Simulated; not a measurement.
# Timings for MgSi12C12: r²SCAN and HSE06

The system is a supercell of composition MgSi12C12 with a charge of +2 per cell. A run at the HSE06 level (25 atoms, 1×1×1 shifted k mesh) finished in 3.6 s, on one NVIDIA H100 GPU and 4 threads of an AMD EPYC 7R13 (Zen 3). Every run below took under ten seconds.

Cell: 25 atoms, edges of 6.162, 6.162 and 9.242 Å, angles of 60°, 9.92 Å³ per atom. Single points with forces, populations and analysis of states, computed with an electronic-structure code. Settings: a 1×1×1 shifted k mesh; no spin polarisation; symmetry off.

| Method | Basis | Gap (eV) | Largest force (eV/Å) | Wall time | Hardware |
| --- | --- | --- | --- | --- | --- |
| r²SCAN | PAW, 500 eV | 2.39 | 0.252 | 4.9 s | 4 threads, AMD EPYC 7R13 (Zen 3) |
| HSE06 | PAW, 420 eV | – | 0.189 | 3.6 s | 1 × NVIDIA H100 + 4 threads, AMD EPYC 7R13 (Zen 3) |

No cost ratio is given, since the runs differ in hardware and settings. At one k point in this cell, the results of HSE06 may be off.

The HSE06 run was launched with `dft run in.yaml --threads 4 --pin off --max-ram 42750MiB --runs-dir r --events-out ev --progress --plain --backend cuda --devices 0, --max-vram 37GiB`.

Times are wall-clock times, each measured once on a host shared with other jobs, which makes it rough. Other jobs may have used the GPU too. The times of the program are those of a development build of December 2026. Gaps lie between the cell's highest filled and lowest empty level on the k mesh. The 1×1×1 mesh is coarse, and a denser one would cost more. The results hold for the settings shown, and need not be converged.
